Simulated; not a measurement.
Timings for VAs: PBE and r²SCAN

The system is a crystal of composition VAs. A run at the r²SCAN level (4 atoms, 12×12×6 k mesh) finished in 9.2 s, on 1 thread of an Intel Xeon 6975P-C (Granite Rapids). Every run below took under ten minutes.

Cell: 4 atoms, space group P6_3/mmc, edges of 3.275, 3.275 and 6.556 Å, angles of 90°, 90° and 120°, 15.23 Å³ per atom. Single points with forces and stress, computed with an electronic-structure code. Settings: a 12×12×6 k mesh; no spin polarisation. Hardware for each run: 1 thread of an Intel Xeon 6975P-C (Granite Rapids).

Method  Basis        Gap (eV)  Pressure (GPa)  Wall time  Notes
PBE     PAW, 420 eV  none      0.0             34 s       also bands on a path, DOS, Bader charges, populations and fields on a grid
r²SCAN  PAW, 500 eV  none      −2.1            9.2 s

No cost ratio is given, since the runs differ in settings.

Starting cell: 4 atoms, space group P6_3/mmc, edges of 3.515, 3.515 and 6.332 Å, angles of 90°, 90° and 120°, 16.94 Å³ per atom. Relaxation of cell and atoms, computed with an electronic-structure code. Further output: populations. Settings: plane waves to 500 eV with PAW; a 12×12×8 k mesh; spin-polarised. r²SCAN took 7.0 min on 1 thread of an Arm Neoverse V1. Result: relaxed volume 16.47 Å³/atom, no gap, net moment 3.30 μB.

The r²SCAN (single point) run was launched with:
    dft run input.yaml --threads 1 --pin off --max-ram 2560MiB --backend cpu --events-out ev --progress --plain --runs-dir out

Times are wall-clock times, each measured once on a host shared with other jobs, which makes it rough. The program was a development build of December 2026, and later builds may differ in speed. With spin, its times can include a search for a lower state. Some runs may not have reached the lowest state. Results belong to these settings; their convergence is not shown here.
